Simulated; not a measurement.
CH7B2FSi at 8 levels of theory: results, times and hardware

CH7B2FSi (SMILES B[SiH](B)CF) has 12 atoms, and is taken here as neutral and with spin multiplicity 1. A run at the CCSD(T)/def2-TZVPP level (264 basis functions) finished in 2.7 min, on 4 threads of an Arm Neoverse V1. Every run below took under five minutes.

Neighbour distances include: Si–C 1.91 Å, B–Si 2.01 Å, C–F 1.39 Å, Si–H 1.50 Å. Single points, run with an electronic-structure code. Each run used 4 threads of an Arm Neoverse V1.

Method     Basis                       Energy (hartree)  Correlation energy (hartree)  HOMO–LUMO gap (eV)  Dipole (D)  Wall time  Notes
PBE-D4     def2-TZVPP (264 functions)  −480.95300        –                             2.82                1.31        2.6 s      also forces
r²SCAN-D4  def2-TZVPP (264 functions)  −481.21236        –                             3.33                1.35        4.3 s      also forces
PBE0-D4    def2-TZVPP (264 functions)  −481.00534        –                             4.90                –           2.7 s
ωB97M-V    def2-TZVPP (264 functions)  −481.23422        –                             8.94                1.40        11 s       also forces
ωB97X-V    def2-TZVPP (264 functions)  −481.24552        –                             9.38                –           7.5 s
B2PLYP     def2-TZVPP (264 functions)  −481.07280        –                             –                   –           5.5 s      9 frozen orbitals
MP2        def2-QZVPP (508 functions)  −480.50002        −0.79433                      –                   –           24 s       9 frozen orbitals
CCSD(T)    def2-TZVPP (264 functions)  −480.51476        −0.82646                      –                   –           2.7 min    9 frozen orbitals

At the same numerical settings on the same kind of machine, r²SCAN-D4/def2-TZVPP took about 1.7 times as long as PBE-D4/def2-TZVPP, and ωB97M-V/def2-TZVPP about 4.3 times. No ratio to PBE-D4/def2-TZVPP is drawn for the other higher levels, since the runs differ in settings.

The CCSD(T)/def2-TZVPP run was launched with:
    dft run in.yaml --threads 4 --pin off --events-out ev --progress --plain --max-ram 10444MiB

Each time is the wall time of a single run on a host shared with other jobs, which makes it rough. The program was a development build of December 2026, and later builds may differ in speed. Unless noted, its times include a search for a lower state from other starts. Results belong to these settings; their convergence is not shown here.
